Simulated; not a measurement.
# What PBE and RPA@PBE cost for Au6O2

Au6O2 has 8 atoms, and is taken here as neutral and with spin multiplicity 1. A run at the RPA@PBE/def2-TZVP level (302 basis functions) needed 83 s, on 4 threads of an Arm Neoverse V2, building on an earlier run.

Neighbour distances: Au–Au 2.63 to 3.26 Å, Au–O 1.95 to 2.01 Å. Single points, run with an electronic-structure code. Settings: def2-TZVP (302 functions); no search from other starts; core potential; started from an earlier run. Each one ran with 4 threads of an Arm Neoverse V2.

| Method | Energy (hartree) | Correlation energy (hartree) | HOMO–LUMO gap (eV) | Dipole (D) | Wall time | Notes |
| --- | --- | --- | --- | --- | --- | --- |
| PBE-D4 | −965.13002 | – | 0.28 | 4.35 | 12 s | also forces |
| revPBE-D4 | −965.49884 | – | 0.28 | – | 12 s |  |
| r²SCAN-D4 | −965.28655 | – | 0.37 | – | 22 s |  |
| CAM-B3LYP-D4 | −964.61204 | – | 3.74 | – | 34 s |  |
| PBE0-D4 | −964.77648 | – | 1.86 | – | 24 s |  |
| ωB97X-V | −964.64519 | – | 5.29 | – | 59 s |  |
| MP2 | −961.65825 | −3.25378 | – | – | 73 s | 2 frozen orbitals |
| RPA@PBE | −962.34092 | −4.16973 | – | – | 83 s | 2 frozen orbitals |

No ratio to PBE-D4 is drawn for the higher levels, since the runs differ in settings.

The RPA@PBE run was launched with `dft run in.yaml --threads 4 --pin off --events-out ev --progress --plain --max-ram 4787MiB`.

Each time is the wall time of a single run on a host shared with other jobs, which makes it rough. The times of the program are those of a development build of December 2026. Results belong to these settings; their convergence is not shown here.
